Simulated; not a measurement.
# The cost of calculations on BH2SCl

BH2SCl has 5 atoms, and is taken here with a charge of +1 and with spin multiplicity 2. A run at the CCSD(T)/def2-SVPD level (90 basis functions) finished in 47 s, on 1 thread of an Arm Neoverse V2.

Neighbour distances: B–Cl 1.75 Å, B–S 1.78 Å, S–H 1.34 Å, B–H 1.19 Å. Single points, computed with an electronic-structure code. Settings: unrestricted.

| Method | Basis | Energy (hartree) | Correlation energy (hartree) | Wall time | Hardware | Notes |
| --- | --- | --- | --- | --- | --- | --- |
| PBE | def2-SVPD (90 functions) | −883.43992 | – | 18 s | 1 thread, Arm Neoverse V2 |  |
| SVWN5 | def2-SVPD (90 functions) | −880.69177 | – | 9.6 s | 1 thread, Arm Neoverse V2 |  |
| r²SCAN | def2-SVPD (90 functions) | −883.76682 | – | 79 s | 1 thread, Arm Neoverse V2 |  |
| HF | def2-SVPD (90 functions) | −882.31020 | – | 3.6 s | 1 thread, Arm Neoverse V2 |  |
| B3LYP | def2-SVPD (90 functions) | −883.87556 | – | 24 s | 1 thread, Arm Neoverse V2 |  |
| PBE0 | def2-SVPD (90 functions) | −883.51237 | – | 20 s | 1 thread, Arm Neoverse V2 |  |
| ωB97M-V | def2-SVPD (90 functions) | −883.77708 | – | 2.2 min | 1 thread, Arm Neoverse V2 |  |
| PBE-QIDH | def2-SVPD (90 functions) | −883.30206 | – | 17 s | 1 thread, Arm Neoverse V2 | 11 frozen orbitals |
| MP2 | def2-SVPD (90 functions) | −882.65040 | −0.34020 | 5.1 s | 1 thread, Arm Neoverse V2 | 11 frozen orbitals |
| RPA@PBE | def2-SVPD (90 functions) | −882.89023 | −0.63222 | 26 s | 1 thread, Arm Neoverse V2 | 11 frozen orbitals |
| CCSD(T) | def2-SVPD (90 functions) | −882.70657 | −0.39637 | 47 s | 1 thread, Arm Neoverse V2 | 11 frozen orbitals |
| CCSDT | STO-3G (25 functions) | −873.17272 | −0.09909 | 1.6 s | 1 thread, Arm Neoverse V1 | 11 frozen orbitals |
| CCSDT(Q) | STO-3G (25 functions) | −873.17262 | −0.09898 | 2.1 s | 1 thread, Arm Neoverse V1 | 11 frozen orbitals |
| CCSDTQ | STO-3G (25 functions) | −873.17253 | −0.09890 | 95 s | 1 thread, Arm Neoverse V1 | 11 frozen orbitals |
| full CI | STO-3G (25 functions) | −873.17250 | – | 98 s | 1 thread, Arm Neoverse V1 | 11 frozen orbitals |

No ratio to PBE/def2-SVPD is drawn for the higher levels, because of different hardware or settings or searches for a lower state. MP2/def2-SVPD gives 86 % of the correlation energy of CCSD(T)/def2-SVPD.

The CCSD(T)/def2-SVPD run was launched with `dft run in.yaml --threads 1 --pin off --max-ram 2610MiB --events-out events.jsonl --progress --plain --runs-dir runs`.

Times are wall-clock times, each measured once on a shared host, where other jobs can slow it. The program was a development build of December 2026, and later builds may differ in speed. Unless noted, its times include a search for a lower state from other starts. The results hold for the settings shown, and need not be converged.
